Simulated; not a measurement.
# C2H7NSn at 2 levels of theory: results, times and hardware

C2H7NSn has 11 atoms, and is taken here with a charge of −1 and with spin multiplicity 2. A run at the PBE0/def2-TZVPD level (230 basis functions) needed 8.4 s, on 2 threads of an Arm Neoverse V1. Every run below took under ten seconds.

Neighbour distances include: Sn–N 2.02 Å, Sn–C 2.20 Å, C–C 1.53 Å, N–H 1.01 Å. Single point with forces, run with an electronic-structure code. Settings: def2-mTZVP (114 functions); restricted open-shell; core potential. r²SCAN0-D3(BJ)-ATM took 5.5 s on 4 threads of an Arm Neoverse V2. Result: energy −349.47363 hartree.

Another geometry was used too. Neighbour distances include: Sn–N 2.03 Å, Sn–C 2.22 Å, C–C 1.53 Å, N–H 1.01 to 1.02 Å. Single point, computed with an electronic-structure code. Settings: def2-TZVPD (230 functions); unrestricted; no search from other starts; core potential. PBE0 took 8.4 s on 2 threads of an Arm Neoverse V1. Result: energy −349.38534 hartree.

The PBE0/def2-TZVPD run was launched with `dft run input.yaml --threads 2 --pin off --max-ram 5220MiB --events-out events.jsonl --progress --plain --runs-dir runs`.

Each time is the wall time of a single run on a host shared with other jobs, which makes it rough. The times of the program are those of a development build of December 2026. Unless noted, its times include a search for a lower state from other starts. Results belong to these settings; their convergence is not shown here.
